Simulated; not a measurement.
# Timings for C3H8F2SSi2: r²SCAN, CCSD(T) and more

C3H8F2SSi2 (SMILES F[Si](F)(S[SiH3])C1CC1) has 16 atoms, and is taken here as neutral and with spin multiplicity 1. A run at the CCSD(T)/def2-SVP level (164 basis functions) took 60 s, on 4 threads of an Arm Neoverse V1.

Neighbour distances include: Si–S 2.13 to 2.17 Å, Si–F 1.62 Å, Si–C 1.83 Å, C–C 1.49 to 1.53 Å. Single points, run with an electronic-structure code. Each run used 4 threads of an Arm Neoverse V1.

| Method | Basis | Energy (hartree) | Correlation energy (hartree) | Wall time | Notes |
| --- | --- | --- | --- | --- | --- |
| MP2 | def2-TZVPP (393 functions) | −1294.30042 | −1.41803 | 14 s | 20 frozen orbitals |
| CCSD(T) | def2-SVP (164 functions) | −1293.34951 | −1.20582 | 60 s | 20 frozen orbitals |

No ratio is drawn from the two times, since the runs differ in settings.

Another geometry was used too. Neighbour distances include: Si–S 2.12 to 2.16 Å, Si–F 1.61 Å, Si–C 1.86 Å, C–C 1.49 to 1.51 Å. Single point, computed with an electronic-structure code. Settings: def2-SVP (164 functions); no search from other starts. r²SCAN-D4 took 2.7 s on 4 threads of an Arm Neoverse V1. Result: energy −1295.37165 hartree.

The CCSD(T)/def2-SVP run was launched with `dft run input.yaml --threads 4 --pin off --max-ram 7830MiB --events-out events.jsonl --progress --plain --runs-dir runs`.

Times are wall-clock times, each measured once on a host shared with other jobs, which makes it rough. The times of the program are those of a development build of December 2026. Unless noted, its times include a search for a lower state from other starts. The results hold for the settings shown, and need not be converged.
